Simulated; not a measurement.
# WO2Br2 at 4 levels of theory: results, times and hardware

WO2Br2 has 5 atoms, and is taken here with a charge of +1 and with spin multiplicity 2. A run at the CCSD(T)/def2-SVP level (124 basis functions) finished in 3.5 min, on 4 threads of an Arm Neoverse V1, building on an earlier run. Every run below took under five minutes.

Neighbour distances: W–Br 2.43 Å, W–O 1.70 Å. Single points, computed with an electronic-structure code. Settings: unrestricted; no search from other starts; core potential; started from an earlier run. Each one ran with 4 threads of an Arm Neoverse V1.

| Method | Basis | Energy (hartree) | Correlation energy (hartree) | Wall time | Notes |
| --- | --- | --- | --- | --- | --- |
| PBE-D4 | def2-TZVP (198 functions) | −5364.90518 | – | 21 s |  |
| r²SCAN-D4 | def2-TZVP (198 functions) | −5365.70069 | – | 52 s |  |
| PBE0-D4 | def2-TZVP (198 functions) | −5364.97389 | – | 30 s |  |
| CCSD(T) | def2-SVP (124 functions) | −5361.13925 | −1.21182 | 3.5 min | 20 frozen orbitals |

No ratio to PBE-D4/def2-TZVP is drawn for r²SCAN-D4/def2-TZVP, PBE0-D4/def2-TZVP or CCSD(T)/def2-SVP, because of different settings or a start from an earlier run. ⟨S²⟩ of the unrestricted determinant reaches 1.18, against 0.75 for a pure spin state.

The CCSD(T)/def2-SVP run was launched with `dft run in.yaml --threads 4 --pin off --events-out ev --progress --plain --max-ram 3916MiB`.

Each time is the wall time of a single run on a host shared with other jobs, which makes it rough. The program was a development build of December 2026, and later builds may differ in speed. The results hold for the settings shown, and need not be converged.
